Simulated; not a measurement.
# How long does CCSD(T) take for C2H6GaO2?

C2H6GaO2 (SMILES C[O][Ga][O]C) has 11 atoms, and is taken here as neutral and with spin multiplicity 2. A run at the CCSD(T)/def2-TZVPP level (256 basis functions) took 30 s, on one NVIDIA H100 GPU and 2 threads of an AMD EPYC 7R13 (Zen 3). Every run below took under a minute.

Neighbour distances: Ga–O 1.79 to 1.80 Å, C–O 1.40 to 1.41 Å, C–H 1.09 to 1.10 Å. Single points, computed with an electronic-structure code. Settings: unrestricted.

| Method | Basis | Energy (hartree) | Correlation energy (hartree) | Dipole (D) | Wall time | Hardware | Notes |
| --- | --- | --- | --- | --- | --- | --- | --- |
| BLYP-D4 | def2-TZVPP (256 functions) | −2155.23893 | – | – | 5.5 s | 2 threads, AMD EPYC 7R13 (Zen 3) |  |
| revPBE-D4 | def2-TZVPP (256 functions) | −2155.02356 | – | – | 4.7 s | 2 threads, AMD EPYC 7R13 (Zen 3) |  |
| B97M-V | def2-TZVPP (256 functions) | −2154.79523 | – | – | 21 s | 2 threads, AMD EPYC 7R13 (Zen 3) |  |
| r²SCAN-D4 | def2-TZVPP (256 functions) | −2155.08383 | – | 1.48 | 12 s | 2 threads, AMD EPYC 7R13 (Zen 3) | also forces |
| BHLYP-D4 | def2-TZVPP (256 functions) | −2155.07089 | – | – | 12 s | 2 threads, AMD EPYC 7R13 (Zen 3) |  |
| HSE06-D4 | def2-TZVPP (256 functions) | −2154.69383 | – | – | 11 s | 2 threads, AMD EPYC 7R13 (Zen 3) |  |
| PBE0-D4 | def2-TZVPP (256 functions) | −2154.70606 | – | – | 11 s | 2 threads, AMD EPYC 7R13 (Zen 3) |  |
| PBE-QIDH | def2-TZVPP (256 functions) | −2154.33092 | – | – | 14 s | 2 threads, AMD EPYC 7R13 (Zen 3) | 13 frozen orbitals |
| MP2 | def2-QZVPP (497 functions) | −2153.68969 | −1.33376 | – | 13 s | 1 × NVIDIA H100 + 2 threads, AMD EPYC 7R13 (Zen 3) | 13 frozen orbitals |
| RPA@PBE | def2-TZVPP (256 functions) | −2153.85508 | −1.63837 | – | 14 s | 2 threads, AMD EPYC 7R13 (Zen 3) | 13 frozen orbitals |
| CCSD(T) | def2-TZVPP (256 functions) | −2153.39501 | −1.09099 | – | 30 s | 1 × NVIDIA H100 + 2 threads, AMD EPYC 7R13 (Zen 3) | 13 frozen orbitals |

No ratio to BLYP-D4/def2-TZVPP is drawn for the higher levels, because of different hardware or settings or searches for a lower state.

The CCSD(T)/def2-TZVPP run was launched with `dft run in.yaml --threads 2 --pin off --events-out ev --progress --plain --max-ram 31744MiB --backend cuda --devices 0, --max-vram 18GiB`.

Times are wall-clock times, each measured once on a host shared with other jobs, which makes it rough. Other jobs may have used the GPU too. The times of the program are those of a development build of December 2026. Unless noted, its times include a search for a lower state from other starts. The results hold for the settings shown, and need not be converged.
